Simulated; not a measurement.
# How long does CCSD(T) take for CH5Si?

CH5Si has 7 atoms, and is taken here with a charge of +1 and with spin multiplicity 1. A run at the CCSD(T)/def2-TZVPP level (143 basis functions) needed 8.0 s, on 2 threads of an Arm Neoverse V1. Every run below took under ten seconds.

Neighbour distances: Si–C 2.30 Å, Si–H 1.52 Å, C–H 1.09 to 1.12 Å. Single points, run with an electronic-structure code. Settings: def2-TZVPP (143 functions). Hardware for each run: 2 threads of an Arm Neoverse V1.

| Method | Energy (hartree) | Correlation energy (hartree) | HOMO–LUMO gap (eV) | Wall time | Notes |
| --- | --- | --- | --- | --- | --- |
| PBE-D4 | −330.04733 | – | – | 1.2 s |  |
| r²SCAN-D4 | −330.19528 | – | – | 2.4 s |  |
| B3LYP-D4 | −330.29077 | – | – | 1.5 s |  |
| PBE0-D4 | −330.08158 | – | 4.69 | 1.5 s |  |
| ωB97M-V | −330.20624 | – | – | 4.8 s |  |
| CCSD(T) | −329.71947 | −0.33254 | – | 8.0 s | 6 frozen orbitals |

With matching settings and hardware, r²SCAN-D4 took about 2.1 times as long as PBE-D4, ωB97M-V about 4.2 times and CCSD(T) about 6.9 times.

The CCSD(T) run was launched with `dft run in.yaml --threads 2 --pin off --events-out ev --progress --plain --max-ram 4352MiB`.

Times are wall-clock times, each measured once on a shared host, where other jobs can slow it. The times of the program are those of a development build of December 2026. Unless noted, its times include a search for a lower state from other starts. The results hold for the settings shown, and need not be converged.
